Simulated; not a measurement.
# CH8N3NbO at 2 levels of theory: results, times and hardware

CH8N3NbO has 14 atoms, and is taken here with a charge of −1 and with spin multiplicity 2. A run at the PBE0/def2-SVPD level (201 basis functions) needed 14 s, on 2 threads of an Arm Neoverse V1. Every run below took under a minute.

Neighbour distances include: Nb–O 1.90 Å, Nb–N 1.75 to 1.98 Å, C–O 1.38 Å, N–H 1.01 to 1.02 Å. Single point, run with an electronic-structure code. Settings: def2-SVPD (201 functions); unrestricted; no search from other starts; core potential. PBE0 took 14 s on 2 threads of an Arm Neoverse V1. Result: energy −338.95590 hartree.

Another geometry was used too. Neighbour distances include: Nb–O 1.89 Å, Nb–N 1.75 to 1.99 Å, C–O 1.39 Å, N–H 1.01 Å. Single point with forces, computed with an electronic-structure code. Settings: x2c-TZVPPall (346 functions); unrestricted. SVWN5 took 53 s on 4 threads of an AMD EPYC 7R43 (Zen 3). Result: energy −4095.52365 hartree.

The PBE0/def2-SVPD run was launched with `dft run input.yaml --threads 2 --pin off --max-ram 6090MiB --events-out events.jsonl --progress --plain --runs-dir runs`.

Each time is the wall time of a single run on a shared host, where other jobs can slow it. The program was a development build of December 2026, and later builds may differ in speed. Unless noted, its times include a search for a lower state from other starts. The results hold for the settings shown, and need not be converged.
